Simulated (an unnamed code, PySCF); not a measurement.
# The cost of calculations on C7H12

C7H12 (SMILES CC12CCCC1C2) has 19 atoms, and is taken here as neutral and with spin multiplicity 1. A run at the CCSD(T)/def2-TZVPP level (385 basis functions) finished in 17 s in the unnamed code, on one NVIDIA H100 GPU and 2 threads of an AMD EPYC 7R13 (Zen 3).

Neighbour distances: C–C 1.50 to 1.53 Å, C–H 1.08 to 1.10 Å. Single points, computed with the unnamed code. Each one ran with one NVIDIA H100 GPU and 2 threads of an AMD EPYC 7R13 (Zen 3).

| Method | Basis | Energy (hartree) | Correlation energy (hartree) | HOMO–LUMO gap (eV) | Dipole (D) | Wall time | Notes |
| --- | --- | --- | --- | --- | --- | --- | --- |
| LDA | def2-TZVPP (385 functions) | −271.46957 | – | 6.47 | – | 3.2 s |  |
| BLYP-D4 | def2-TZVPP (385 functions) | −273.91516 | – | 6.41 | – | 4.4 s |  |
| B97M-V | def2-TZVPP (385 functions) | −274.06406 | – | 6.97 | – | 7.5 s |  |
| r²SCAN-D4 | def2-TZVPP (385 functions) | −273.88113 | – | 7.48 | 0.18 | 7.5 s | also forces |
| HSE06-D4 | def2-TZVPP (385 functions) | −273.71015 | – | 7.78 | – | 9.5 s |  |
| PBE0-D4 | def2-TZVPP (385 functions) | −273.72863 | – | 8.55 | – | 5.5 s |  |
| ωB97X-V | def2-TZVPP (385 functions) | −273.98096 | – | 12.72 | – | 8.0 s |  |
| PBE-QIDH | def2-TZVPP (385 functions) | −273.67984 | – | – | – | 8.0 s | 7 frozen orbitals |
| MP2 | def2-QZVPP (759 functions) | −273.41316 | −1.26608 | – | – | 7.5 s | 7 frozen orbitals |
| RPA@PBE | def2-TZVPP (385 functions) | −274.03972 | −1.96635 | – | – | 6.5 s | 7 frozen orbitals |
| CCSD(T) | def2-TZVPP (385 functions) | −273.43943 | −1.30454 | – | – | 17 s | 7 frozen orbitals |

No ratio to LDA/def2-TZVPP is drawn for the higher levels, because of different settings or a GPU on a shared host.

Neighbour distances: C–C 1.50 to 1.53 Å, C–H 1.08 to 1.10 Å. Single points, run with PySCF 2.14.0. Settings: def2-SVP (158 functions). Hardware for each run: 1 thread of an Intel Xeon at 2.7 GHz.

| Method | Energy (hartree) | HOMO–LUMO gap (eV) | Dipole (D) |
| --- | --- | --- | --- |
| PBE | −273.36774 | 6.99 | 0.20 |
| r²SCAN | −273.57785 | 7.91 | 0.20 |
| B3LYP | −273.75151 | 8.56 | 0.19 |

The CCSD(T)/def2-TZVPP run was launched with `dft run in.yaml --threads 2 --pin off --events-out ev --progress --plain --max-ram 32768MiB --backend cuda --devices 0, --max-vram 18GiB`.

Each time is the wall time of a single run on a shared host, where other jobs can slow it. Other jobs may have used the GPU too. The unnamed code was a development build of December 2026, and later builds may differ in speed. Unless noted, its times include a search for a lower state from other starts. Results belong to these settings; their convergence is not shown here.
